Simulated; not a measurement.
How long does PBE0 take for In2H6O6?

In2H6O6 has 14 atoms, and is taken here with a charge of +1 and with spin multiplicity 2. A run at the PBE0-D4/def2-TZVP level (322 basis functions) finished in 8.0 s, on 4 threads of an AMD EPYC 9R45 (Zen 5). Every run below took under ten seconds.

Neighbour distances include: In–In 3.36 Å, In–O 2.00 to 2.37 Å, O–O 1.41 to 1.43 Å, In–H 1.69 to 1.70 Å. Single points, computed with an electronic-structure code. Settings: def2-TZVP (322 functions); unrestricted; no search from other starts; core potential. Each run used 4 threads of an AMD EPYC 9R45 (Zen 5).

Method   Energy (hartree)  Wall time  Notes
PBE-D4   −834.63116        3.4 s      started from an earlier run
PBE0-D4  −834.58060        8.0 s

No ratio is drawn from the two times, since the runs differ in settings.

The PBE0-D4 run was launched with:
    dft run in.yaml --threads 4 --pin off --events-out ev --progress --plain --max-ram 4787MiB

Each time is the wall time of a single run on a shared host, where other jobs can slow it. The times of the program are those of a development build of December 2026. Results belong to these settings; their convergence is not shown here.
